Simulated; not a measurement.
# The cost of calculations on SiNH7O

SiNH7O (SMILES N.O[SiH3]) has 10 atoms, and is taken here as neutral and with spin multiplicity 1. A run at the CCSD(T)/def2-TZVPPD level (244 basis functions) finished in 46 s, on 4 threads of an Intel Xeon Platinum 8375C (Ice Lake). Every run below took under a minute.

Neighbour distances: Si–O 1.63 Å, Si–H 1.48 to 1.49 Å, O–H 0.98 Å, N–H 1.01 Å. No bond of normal length joins NH3 and SiH4O, which come within 1.81 Å. Single points, computed with an electronic-structure code. Each run used 4 threads of an Intel Xeon Platinum 8375C (Ice Lake).

| Method | Basis | Energy (hartree) | Correlation energy (hartree) | HOMO–LUMO gap (eV) | Wall time | Notes |
| --- | --- | --- | --- | --- | --- | --- |
| PBE-D4 | def2-TZVPPD (244 functions) | −423.48932 | – | – | 2.0 s |  |
| revPBE-D4 | def2-TZVPPD (244 functions) | −423.70487 | – | – | 1.7 s |  |
| B97M-V | def2-TZVPPD (244 functions) | −423.68718 | – | – | 4.8 s |  |
| r²SCAN-D4 | def2-TZVPPD (244 functions) | −423.69771 | – | – | 3.0 s |  |
| HF | STO-3G (26 functions) | −417.22557 | – | – | 0.25 s |  |
| B3LYP-D4 | def2-TZVPPD (244 functions) | −423.83736 | – | – | 3.0 s |  |
| PBE0-D4 | def2-TZVPPD (244 functions) | −423.52560 | – | 7.71 | 2.4 s |  |
| ωB97M-V | def2-TZVPPD (244 functions) | −423.71054 | – | – | 6.0 s |  |
| B2PLYP | def2-TZVPPD (244 functions) | −423.58085 | – | – | 4.4 s | 7 frozen orbitals |
| MP2 | def2-QZVPPD (436 functions) | −423.12056 | −0.66408 | – | 13 s | 7 frozen orbitals |
| CCSD(T) | def2-TZVPPD (244 functions) | −423.11850 | −0.67734 | – | 46 s | 7 frozen orbitals |

On like hardware and at like settings, ωB97M-V/def2-TZVPPD took about 3.0 times as long as PBE-D4/def2-TZVPPD, B2PLYP/def2-TZVPPD about 2.2 times and CCSD(T)/def2-TZVPPD about 23 times. No ratio to PBE-D4/def2-TZVPPD is drawn for MP2/def2-QZVPPD, since the runs differ in settings.

The CCSD(T)/def2-TZVPPD run was launched with `dft run in.yaml --threads 4 --pin off --events-out ev --progress --plain --max-ram 9574MiB`.

Each time is the wall time of a single run on a shared host, where other jobs can slow it. The program was a development build of December 2026, and later builds may differ in speed. Unless noted, its times include a search for a lower state from other starts. The results hold for the settings shown, and need not be converged.
